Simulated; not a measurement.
# C2H6BF at 11 levels of theory: results, times and hardware

C2H6BF (SMILES BC(C)F) has 10 atoms, and is taken here as neutral and with spin multiplicity 1. A run at the CCSD(T)/def2-TZVPP level (208 basis functions) finished in 63 s, on 2 threads of an Arm Neoverse V2. Every run below took under five minutes.

Neighbour distances include: C–F 1.40 Å, C–C 1.52 Å, B–C 1.55 Å, C–H 1.09 to 1.10 Å. Single points, computed with an electronic-structure code. Hardware for each run: 2 threads of an Arm Neoverse V2.

| Method | Basis | Energy (hartree) | Correlation energy (hartree) | HOMO–LUMO gap (eV) | Dipole (D) | Wall time | Notes |
| --- | --- | --- | --- | --- | --- | --- | --- |
| BLYP-D4 | def2-TZVPP (208 functions) | −204.50587 | – | 4.42 | – | 2.0 s |  |
| revPBE-D4 | def2-TZVPP (208 functions) | −204.51370 | – | 4.42 | – | 1.8 s |  |
| B97M-V | def2-TZVPP (208 functions) | −204.53945 | – | 5.12 | – | 8.0 s |  |
| r²SCAN-D4 | def2-TZVPP (208 functions) | −204.45281 | – | 5.08 | 1.79 | 4.1 s | also forces |
| CAM-B3LYP-D4 | def2-TZVPP (208 functions) | −204.48342 | – | 9.51 | – | 2.4 s |  |
| HSE06-D4 | def2-TZVPP (208 functions) | −204.32330 | – | 6.15 | – | 2.4 s |  |
| PBE0-D4 | def2-TZVPP (208 functions) | −204.33484 | – | 6.94 | – | 2.1 s |  |
| B2PLYP | def2-TZVPP (208 functions) | −204.40646 | – | – | – | 4.1 s | 4 frozen orbitals |
| MP2 | def2-QZVPP (408 functions) | −204.16580 | −0.74896 | – | – | 16 s | 4 frozen orbitals |
| RPA@PBE | def2-TZVPP (208 functions) | −204.52513 | −1.15933 | – | – | 4.4 s | 4 frozen orbitals |
| CCSD(T) | def2-TZVPP (208 functions) | −204.16690 | −0.75946 | – | – | 63 s | 4 frozen orbitals |

With matching settings and hardware, B2PLYP/def2-TZVPP took about 2.0 times as long as BLYP-D4/def2-TZVPP, RPA@PBE/def2-TZVPP about 2.1 times and CCSD(T)/def2-TZVPP about 31 times. No ratio to BLYP-D4/def2-TZVPP is drawn for r²SCAN-D4/def2-TZVPP or MP2/def2-QZVPP, since the runs differ in settings.

The CCSD(T)/def2-TZVPP run was launched with `dft run in.yaml --threads 2 --pin off --events-out ev --progress --plain --max-ram 4352MiB`.

Times are wall-clock times, each measured once on a shared host, where other jobs can slow it. The program was a development build of December 2026, and later builds may differ in speed. Unless noted, its times include a search for a lower state from other starts. Results belong to these settings; their convergence is not shown here.
